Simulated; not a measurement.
# The cost of calculations on AuCuO2

The system is a crystal of composition AuCuO2. A relaxation of cell and atoms at the r²SCAN level (4 atoms, 18×18×8 k mesh) finished in 6.5 min, on 1 thread of an Intel Xeon Platinum 8559C (Emerald Rapids). Every run below took under ten minutes.

Starting cell: 4 atoms, space group C2/m, edges of 3.532, 3.532 and 6.120 Å, angles of 97.1°, 97.1° and 47°, 13.83 Å³ per atom. Relaxations of cell and atoms, computed with an electronic-structure code. Settings: an 18×18×8 k mesh; no spin polarisation.
- PBE (plane waves to 420 eV with PAW): 4.3 min on 1 thread of an Arm Neoverse V1; relaxed volume 13.87 Å³/atom, no gap
- r²SCAN (plane waves to 500 eV with PAW): 6.5 min on 1 thread of an Intel Xeon Platinum 8559C (Emerald Rapids); relaxed volume 12.68 Å³/atom, no gap

No cost ratio is given, since the runs differ in hardware and settings.

The r²SCAN run was launched with `dft run input.yaml --threads 1 --pin off --max-ram 2560MiB --backend cpu --events-out ev --progress --plain --runs-dir out`.

Each time is the wall time of a single run on a host shared with other jobs, which makes it rough. The program was a development build of December 2026, and later builds may differ in speed. The results hold for the settings shown, and need not be converged.
